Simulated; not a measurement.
# Timings for CClNSi: r²SCAN, CCSD(T) and more

CClNSi has 4 atoms, and is taken here as neutral and with spin multiplicity 1. A run at the CCSD(T)/def2-TZVPP level (146 basis functions) finished in 54 s, on 1 thread of an AMD EPYC (Zen 3). Every run below took under a minute.

Neighbour distances: Si–Cl 2.09 Å, Si–N 1.78 Å, C–N 1.19 Å. Single points, run with an electronic-structure code. Hardware for each run: 1 thread of an AMD EPYC (Zen 3).
- PBE0 (def2-TZVPD, 163 functions; also forces): 12 s; energy −842.21673 hartree, HOMO–LUMO gap 4.75 eV, dipole 2.20 D
- CCSD(T) (def2-TZVPP, 146 functions; 12 frozen orbitals): 54 s; energy −841.48390 hartree, correlation energy −0.66031 hartree

No ratio is drawn from the two times, since the runs differ in settings.

Another geometry was used too. Neighbour distances: Si–Cl 2.05 Å, Si–N 1.75 Å, C–N 1.17 Å. Single point, computed with an electronic-structure code. Settings: def2-SVP (64 functions); no search from other starts. r²SCAN-D4 took 2.8 s on 1 thread of an AMD EPYC (Zen 3). Result: energy −842.11968 hartree.

The CCSD(T)/def2-TZVPP run was launched with `dft run input.yaml --threads 1 --pin off --max-ram 2610MiB --events-out events.jsonl --progress --plain --runs-dir runs`.

Times are wall-clock times, each measured once on a shared host, where other jobs can slow it. The times of the program are those of a development build of December 2026. Unless noted, its times include a search for a lower state from other starts. The results hold for the settings shown, and need not be converged.
